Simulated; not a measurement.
How long does PBE0 take for C4Nb?

C4Nb has 5 atoms, and is taken here with a charge of +1 and with spin multiplicity 3, which need not be its ground state. A run at the PBE0-D4/def2-TZVP level (164 basis functions) needed 2.1 s, on 4 threads of an Intel Xeon 6975P-C (Granite Rapids). Every run below took under ten seconds.

Neighbour distances: Nb–C 2.00 to 2.07 Å, C–C 1.35 to 1.37 Å. Single points, run with an electronic-structure code. Settings: def2-TZVP (164 functions); unrestricted; no search from other starts; core potential. Each run used 4 threads of an Intel Xeon 6975P-C (Granite Rapids).

Method     Energy (hartree)  Wall time  Notes
PBE-D4     −208.76714        1.8 s      started from an earlier run
r²SCAN-D4  −208.86902        3.1 s      started from an earlier run
PBE0-D4    −208.72263        2.1 s

No ratio to PBE-D4 is drawn for r²SCAN-D4 or PBE0-D4, because of different settings or a start from an earlier run.

The PBE0-D4 run was launched with:
    dft run in.yaml --threads 4 --pin off --events-out ev --progress --plain --max-ram 4787MiB

Each time is the wall time of a single run on a shared host, where other jobs can slow it. The program was a development build of December 2026, and later builds may differ in speed. The results hold for the settings shown, and need not be converged.
